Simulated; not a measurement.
# C2H4FO at 12 levels of theory: results, times and hardware

C2H4FO has 8 atoms, and is taken here as neutral and with spin multiplicity 2. A run at the CCSD(T)/def2-TZVPP level (180 basis functions) needed 3.3 min, on 4 threads of an Arm Neoverse N1.

Neighbour distances: C–F 1.34 Å, C–O 1.20 Å, C–H 1.08 to 1.11 Å. No bond of normal length joins CH2O and CH2F, which come within 2.48 Å. Single points, computed with an electronic-structure code. Settings: unrestricted. Each one ran with 4 threads of an Arm Neoverse N1.

| Method | Basis | Energy (hartree) | Correlation energy (hartree) | Wall time | Notes |
| --- | --- | --- | --- | --- | --- |
| LDA | def2-TZVPP (180 functions) | −251.75431 | – | 1.4 s |  |
| PBE-D4 | def2-TZVPP (180 functions) | −253.40847 | – | 2.5 s |  |
| B97M-V | def2-TZVPP (180 functions) | −253.62181 | – | 9.5 s |  |
| r²SCAN-D4 | def2-TZVPP (180 functions) | −253.55902 | – | 5.0 s |  |
| HF | STO-3G (24 functions) | −248.89073 | – | 0.15 s |  |
| B3LYP-D4 | def2-TZVPP (180 functions) | −253.69911 | – | 3.3 s |  |
| PBE0-D4 | def2-TZVPP (180 functions) | −253.41293 | – | 3.4 s |  |
| ωB97M-V | def2-TZVPP (180 functions) | −253.59461 | – | 9.0 s |  |
| PBE-QIDH | def2-TZVPP (180 functions) | −253.37285 | – | 5.5 s | 4 frozen orbitals |
| MP2 | def2-QZVPP (348 functions) | −253.25448 | −0.85366 | 26 s | 4 frozen orbitals |
| RPA@PBE | def2-TZVPP (180 functions) | −253.60725 | −1.26493 | 4.8 s | 4 frozen orbitals |
| CCSD(T) | def2-TZVPP (180 functions) | −253.23489 | −0.84576 | 3.3 min | 4 frozen orbitals |

No ratio to PBE-D4/def2-TZVPP is drawn for the higher levels, because of different settings or searches for a lower state. ⟨S²⟩ of the unrestricted determinant reaches 0.99, against 0.75 for a pure spin state.

The CCSD(T)/def2-TZVPP run was launched with `dft run in.yaml --threads 4 --pin off --events-out ev --progress --plain --max-ram 9574MiB`.

Each time is the wall time of a single run on a shared host, where other jobs can slow it. The program was a development build of December 2026, and later builds may differ in speed. Unless noted, its times include a search for a lower state from other starts. Results belong to these settings; their convergence is not shown here.
